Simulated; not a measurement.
# What PBE and CCSD(T) cost for CH5BrOSi

CH5BrOSi (SMILES OC[SiH2]Br) has 9 atoms, and is taken here as neutral and with spin multiplicity 1. A run at the CCSD(T)/def2-TZVPP level (222 basis functions) took 2.0 min, on 4 threads of an Arm Neoverse V1. Every run below took under five minutes.

Neighbour distances include: Si–Br 2.23 Å, Si–C 1.88 Å, C–O 1.41 Å, Si–H 1.48 Å. Single points, computed with an electronic-structure code. Each one ran with 4 threads of an Arm Neoverse V1.

| Method | Basis | Energy (hartree) | Correlation energy (hartree) | HOMO–LUMO gap (eV) | Dipole (D) | Wall time | Notes |
| --- | --- | --- | --- | --- | --- | --- | --- |
| PBE-D4 | def2-TZVPP (222 functions) | −2979.41168 | – | 5.09 | 1.23 | 2.3 s | also forces |
| r²SCAN-D4 | def2-TZVPP (222 functions) | −2979.97831 | – | 5.79 | 1.31 | 4.3 s | also forces |
| PBE0-D4 | def2-TZVPP (222 functions) | −2979.53713 | – | 7.50 | – | 2.8 s |  |
| ωB97M-V | def2-TZVPP (222 functions) | −2979.86669 | – | 11.61 | 1.41 | 11 s | also forces |
| ωB97X-V | def2-TZVPP (222 functions) | −2979.76331 | – | 11.99 | – | 7.5 s |  |
| B2PLYP | def2-TZVPP (222 functions) | −2979.48808 | – | – | – | 4.7 s | 16 frozen orbitals |
| MP2 | def2-QZVPP (423 functions) | −2978.32584 | −1.17330 | – | – | 19 s | 16 frozen orbitals |
| CCSD(T) | def2-TZVPP (222 functions) | −2977.96742 | −0.87881 | – | – | 2.0 min | 16 frozen orbitals |

With matching settings and hardware, r²SCAN-D4/def2-TZVPP took about 1.9 times as long as PBE-D4/def2-TZVPP, and ωB97M-V/def2-TZVPP about 4.7 times. No ratio to PBE-D4/def2-TZVPP is drawn for the other higher levels, since the runs differ in settings.

The CCSD(T)/def2-TZVPP run was launched with `dft run in.yaml --threads 4 --pin off --events-out ev --progress --plain --max-ram 10444MiB`.

Each time is the wall time of a single run on a host shared with other jobs, which makes it rough. The program was a development build of December 2026, and later builds may differ in speed. Unless noted, its times include a search for a lower state from other starts. Results belong to these settings; their convergence is not shown here.
